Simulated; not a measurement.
# How long does r²SCAN take for C4H4BN3?

C4H4BN3 (SMILES Bc1cnn(C#N)c1) has 12 atoms, and is taken here as neutral and with spin multiplicity 1. A run at the r²SCAN-D4/def2-SVP level (132 basis functions) finished in 2.0 s, on 2 threads of an Intel Xeon Platinum 8375C (Ice Lake). Every run below took under ten seconds.

Neighbour distances include: N–N 1.35 Å, C–N 1.14 to 1.36 Å, C–C 1.38 to 1.43 Å, B–C 1.53 Å. Single points, run with an electronic-structure code. Hardware for each run: 2 threads of an Intel Xeon Platinum 8375C (Ice Lake).

| Method | Basis | Energy (hartree) | HOMO–LUMO gap (eV) | Wall time | Notes |
| --- | --- | --- | --- | --- | --- |
| r²SCAN-D4 | def2-SVP (132 functions) | −343.40385 | 4.62 | 2.0 s | no search from other starts |
| HF | STO-3G (44 functions) | −337.46097 | – | 0.28 s |  |

No ratio is drawn from the two times, since the runs differ in settings.

The r²SCAN-D4/def2-SVP run was launched with `dft run input.yaml --threads 2 --pin off --max-ram 5220MiB --events-out events.jsonl --progress --plain --runs-dir runs`.

Times are wall-clock times, each measured once on a shared host, where other jobs can slow it. The times of the program are those of a development build of December 2026. Unless noted, its times include a search for a lower state from other starts. Results belong to these settings; their convergence is not shown here.
